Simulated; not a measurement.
In32Sb21As11: results and run times by method

The system is a periodic cell of composition In32Sb21As11. A run at the r²SCAN level (128 atoms, 1×1×1 k mesh) needed 28 s, on one NVIDIA GB300 GPU and 8 threads of an Arm Neoverse V2. Every run below took under a minute.

Cell: 128 atoms, space group P1, edges of 18.014 Å, angles of 60°, 32.29 Å³ per atom. Single points with forces, populations and analysis of states, computed with an electronic-structure code. Settings: a 1×1×1 k mesh; no spin polarisation. Each run used one NVIDIA GB300 GPU and 8 threads of an Arm Neoverse V2.

Method  Basis        Gap (eV)  Largest force (eV/Å)  Wall time
PBE     PAW, 420 eV  none      0.113                 15 s
r²SCAN  PAW, 500 eV  none      0.129                 28 s

No cost ratio is given, since the runs differ in settings.

The r²SCAN run was launched with:
    dft run in.yaml --threads 8 --pin off --max-ram 118750MiB --runs-dir r --events-out ev --progress --plain --backend cuda --devices 0,

Times are wall-clock times, each measured once on a host shared with other jobs, which makes it rough. Other jobs may have used the GPU too. The times of the program are those of a development build of December 2026. The results hold for the settings shown, and need not be converged.
